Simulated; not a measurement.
# How long does PBE0 take for W4Si5?

W4Si5 has 9 atoms, and is taken here with a charge of −1 and with spin multiplicity 2. A run at the PBE0-D4/def2-TZVP level (345 basis functions) took 6.0 min, on 4 threads of an Intel Xeon at 2.5 GHz. Every run below took under ten minutes.

Neighbour distances: W–W 2.41 to 3.80 Å, W–Si 2.45 to 2.55 Å, Si–Si 2.37 to 2.58 Å. Single points, computed with an electronic-structure code. Settings: def2-TZVP (345 functions); unrestricted; no search from other starts; core potential. Hardware for each run: 4 threads of an Intel Xeon at 2.5 GHz.

| Method | Energy (hartree) | Wall time | Notes |
| --- | --- | --- | --- |
| PBE-D4 | −1715.51050 | 2.9 min | started from an earlier run |
| r²SCAN-D4 | −1715.99355 | 7.6 min | started from an earlier run |
| PBE0-D4 | −1715.33383 | 6.0 min |  |

No ratio to PBE-D4 is drawn for r²SCAN-D4 or PBE0-D4, because of different settings or a start from an earlier run. ⟨S²⟩ of the unrestricted determinant reaches 1.31, against 0.75 for a pure spin state.

The PBE0-D4 run was launched with `dft run in.yaml --threads 4 --pin off --events-out ev --progress --plain --max-ram 6963MiB`.

Each time is the wall time of a single run on a shared host, where other jobs can slow it. The times of the program are those of a development build of December 2026. Results belong to these settings; their convergence is not shown here.
